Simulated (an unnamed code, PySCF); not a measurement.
# C3H7N: results and run times by method

C3H7N (SMILES CC(C)=N) has 11 atoms, and is taken here as neutral and with spin multiplicity 1. A run at the CCSD(T)/def2-TZVPP level (222 basis functions) needed 2.8 min in the unnamed code, on 2 threads of an Intel Xeon at 2.5 GHz.

Neighbour distances: C–N 1.27 Å, C–C 1.50 Å, N–H 1.02 Å, C–H 1.09 Å. Single points, computed with the unnamed code. Each one ran with 2 threads of an Intel Xeon at 2.5 GHz.

| Method | Basis | Energy (hartree) | Correlation energy (hartree) | HOMO–LUMO gap (eV) | Dipole (D) | Wall time | Notes |
| --- | --- | --- | --- | --- | --- | --- | --- |
| LDA | def2-TZVPP (222 functions) | −171.76620 | – | 4.83 | – | 3.4 s |  |
| revPBE-D4 | def2-TZVPP (222 functions) | −173.31304 | – | 4.99 | – | 5.5 s |  |
| B97M-V | def2-TZVPP (222 functions) | −173.33649 | – | 5.84 | – | 18 s |  |
| r²SCAN-D4 | def2-TZVPP (222 functions) | −173.23621 | – | 5.52 | 2.44 | 10 s | also forces |
| HSE06-D4 | def2-TZVPP (222 functions) | −173.12405 | – | 6.84 | – | 7.5 s |  |
| PBE0-D4 | def2-TZVPP (222 functions) | −173.13478 | – | 7.63 | – | 7.0 s |  |
| ωB97X-V | def2-TZVPP (222 functions) | −173.28895 | – | 12.47 | – | 17 s |  |
| B2PLYP | def2-TZVPP (222 functions) | −173.18514 | – | – | – | 14 s | 4 frozen orbitals |
| MP2 | def2-QZVPP (438 functions) | −172.95917 | −0.76374 | – | – | 62 s | 4 frozen orbitals |
| RPA@PBE | def2-TZVPP (222 functions) | −173.33436 | −1.18596 | – | – | 14 s | 4 frozen orbitals |
| CCSD(T) | def2-TZVPP (222 functions) | −172.97270 | −0.78554 | – | – | 2.8 min | 4 frozen orbitals |

On like hardware and at like settings, B2PLYP/def2-TZVPP took about 4.0 times as long as LDA/def2-TZVPP, RPA@PBE/def2-TZVPP about 4.0 times and CCSD(T)/def2-TZVPP about 49 times. No ratio to LDA/def2-TZVPP is drawn for r²SCAN-D4/def2-TZVPP or MP2/def2-QZVPP, since the runs differ in settings.

Another geometry was used too. Neighbour distances: C–N 1.27 Å, C–C 1.50 to 1.51 Å, N–H 1.03 Å, C–H 1.10 Å. NMR calculations, run with PySCF 2.14.0 (with in-house routines). Settings: pcSseg-2 (242 functions); density fitting. Each run used 1 thread of an Arm Neoverse V1.

| Method | Mean C shielding (ppm) | Mean H shielding (ppm) | HOMO–LUMO gap (eV) |
| --- | --- | --- | --- |
| PBE | 96.3 | 28.17 | 4.92 |
| B3LYP | 95.4 | 28.41 | 7.05 |

The CCSD(T)/def2-TZVPP run was launched with `dft run in.yaml --threads 2 --pin off --events-out ev --progress --plain --max-ram 4352MiB`.

Each time is the wall time of a single run on a host shared with other jobs, which makes it rough. The times of the unnamed code are those of a development build of December 2026. Unless noted, its times include a search for a lower state from other starts. The results hold for the settings shown, and need not be converged.
